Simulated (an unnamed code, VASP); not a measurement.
# How long does r²SCAN take for Cs2CaH4?

The system is a crystal of composition Cs2CaH4. A relaxation of cell and atoms at the r²SCAN+rVV10 level (7 atoms, 6×6×4 k mesh) took 2.6 min in the unnamed code, on 2 threads of an AMD EPYC 7R13 (Zen 3).

Starting cell: 7 atoms, space group C2/m, edges of 6.000, 6.000 and 7.939 Å, angles of 108.2°, 108.2° and 36.5°, 22.94 Å³ per atom. Relaxation of cell and atoms, run with the unnamed code. Further output: fields on a grid. Settings: plane waves to 500 eV with PAW; a 6×6×4 k mesh; no spin polarisation. r²SCAN+rVV10 took 2.6 min on 2 threads of an AMD EPYC 7R13 (Zen 3). Result: relaxed volume 23.35 Å³/atom, gap 3.28 eV.

The cell is the same as at the start above. Single point with forces and stress, computed with VASP 6.6.1. Settings: plane waves to 500 eV with PAW (Ca_sv, Cs_sv, H); a 6×6×4 k mesh; no spin polarisation; PBEsol. Result: gap 2.77 eV, pressure 0.0 GPa.

The r²SCAN+rVV10 run was launched with `dft run input.yaml --threads 2 --pin off --max-ram 29491MiB --backend cpu --events-out ev --progress --plain --runs-dir out`.

Times are wall-clock times, each measured once on a host shared with other jobs, which makes it rough. The times of the unnamed code are those of a development build of December 2026. Gaps are read on the k mesh, which can miss the band edges. The results hold for the settings shown, and need not be converged.
